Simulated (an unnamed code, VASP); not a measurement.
# How long does r²SCAN take for CoCd2As2?

The system is a crystal of composition CoCd2As2. A relaxation of cell and atoms at the r²SCAN level (5 atoms, 6×6×4 k mesh) finished in 2.9 min in the unnamed code, on 1 thread of an AMD EPYC 9R45 (Zen 5).

Starting cell: 5 atoms, space group P-3m1, edges of 4.194, 4.194 and 6.844 Å, angles of 90°, 90° and 120°, 20.85 Å³ per atom. Relaxation of cell and atoms, run with the unnamed code. Further output: populations. Settings: plane waves to 500 eV with PAW; a 6×6×4 k mesh; spin-polarised. r²SCAN took 2.9 min on 1 thread of an AMD EPYC 9R45 (Zen 5). Result: relaxed volume 19.48 Å³/atom, no gap, net moment 1.33 μB.

Starting cell: 5 atoms, space group P-3m1, edges of 3.247, 3.247 and 9.678 Å, angles of 90°, 90° and 120°, 17.67 Å³ per atom. Relaxation of cell and atoms, run with VASP 6.6.1. Settings: plane waves to 600 eV with PAW (As, Cd, Co); a 12×12×4 k mesh; no spin polarisation; LDA. Result: relaxed volume 17.57 Å³/atom, no gap.

The r²SCAN run was launched with `dft run input.yaml --threads 1 --pin off --max-ram 2560MiB --backend cpu --events-out ev --progress --plain --runs-dir out`.

Times are wall-clock times, each measured once on a shared host, where other jobs can slow it. The unnamed code was a development build of December 2026, and later builds may differ in speed. With spin, its times can include a search for a lower state. Some runs may not have reached the lowest state. Results belong to these settings; their convergence is not shown here.
